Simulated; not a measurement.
# SiN2H2F at 4 levels of theory: results, times and hardware

SiN2H2F (SMILES N=[Si]([NH-])F) has 6 atoms, and is taken here with a charge of −1 and with spin multiplicity 1. A run at the CCSD(T)/def2-SVPD level (103 basis functions) took 30 s, on 1 thread of an AMD EPYC (Zen 3). Every run below took under a minute.

Neighbour distances: Si–F 1.67 Å, Si–N 1.63 to 1.64 Å, N–H 1.02 Å. Single points, computed with an electronic-structure code. Each one ran with 1 thread of an AMD EPYC (Zen 3).
- PBE0 (def2-TZVPD, 175 functions; also forces): 14 s; energy −499.90627 hartree, HOMO–LUMO gap 4.91 eV
- MP2 (def2-TZVPPD, 196 functions; 8 frozen orbitals): 14 s; energy −499.41791 hartree, correlation energy −0.80617 hartree
- CCSD(T) (def2-SVPD, 103 functions; 8 frozen orbitals): 30 s; energy −498.95510 hartree, correlation energy −0.70103 hartree

No ratio to PBE0/def2-TZVPD is drawn for MP2/def2-TZVPPD or CCSD(T)/def2-SVPD, since the runs differ in settings.

Another geometry was used too. Neighbour distances: Si–F 1.73 Å, Si–N 1.64 Å, N–H 1.02 Å. Single point, run with an electronic-structure code. Settings: def2-SVPD (103 functions); no search from other starts. r²SCAN-D4 took 4.8 s on 1 thread of an AMD EPYC (Zen 3). Result: energy −499.77560 hartree, HOMO–LUMO gap 3.99 eV.

The CCSD(T)/def2-SVPD run was launched with `dft run input.yaml --threads 1 --pin off --max-ram 2610MiB --events-out events.jsonl --progress --plain --runs-dir runs`.

Times are wall-clock times, each measured once on a shared host, where other jobs can slow it. The program was a development build of December 2026, and later builds may differ in speed. Unless noted, its times include a search for a lower state from other starts. The results hold for the settings shown, and need not be converged.
